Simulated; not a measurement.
# Timings for K2RhF6: PBE and r²SCAN

The system is a crystal of composition K2RhF6. A relaxation of cell and atoms at the r²SCAN level (9 atoms, 4×4×4 k mesh) finished in 19 s, on 2 threads of an AMD EPYC 9B45 (Zen 5).

Starting cell: 9 atoms, space group Fm-3m, edges of 5.892 Å, angles of 60°, 16.07 Å³ per atom. Relaxation of cell and atoms, computed with an electronic-structure code. Further output: populations. Settings: plane waves to 500 eV with PAW; a 4×4×4 k mesh; spin-polarised. r²SCAN took 19 s on 2 threads of an AMD EPYC 9B45 (Zen 5). Result: relaxed volume 15.34 Å³/atom, no gap, net moment 1.00 μB.

Starting cell: 9 atoms, space group Fm-3m, edges of 5.720 Å, angles of 60°, 14.70 Å³ per atom. Relaxation of cell and atoms, computed with an electronic-structure code. Further output: populations. Settings: plane waves to 420 eV with PAW; a 4×4×4 k mesh; spin-polarised. PBE-D3(BJ) took 22 s on 2 threads of an Arm Neoverse V2. Result: relaxed volume 15.81 Å³/atom, no gap, net moment 1.00 μB.

The r²SCAN run was launched with `dft run input.yaml --threads 2 --pin off --max-ram 5120MiB --backend cpu --events-out ev --progress --plain --runs-dir out`.

Each time is the wall time of a single run on a shared host, where other jobs can slow it. The times of the program are those of a development build of December 2026. With spin, its times can include a search for a lower state. Some runs may not have reached the lowest state. The results hold for the settings shown, and need not be converged.
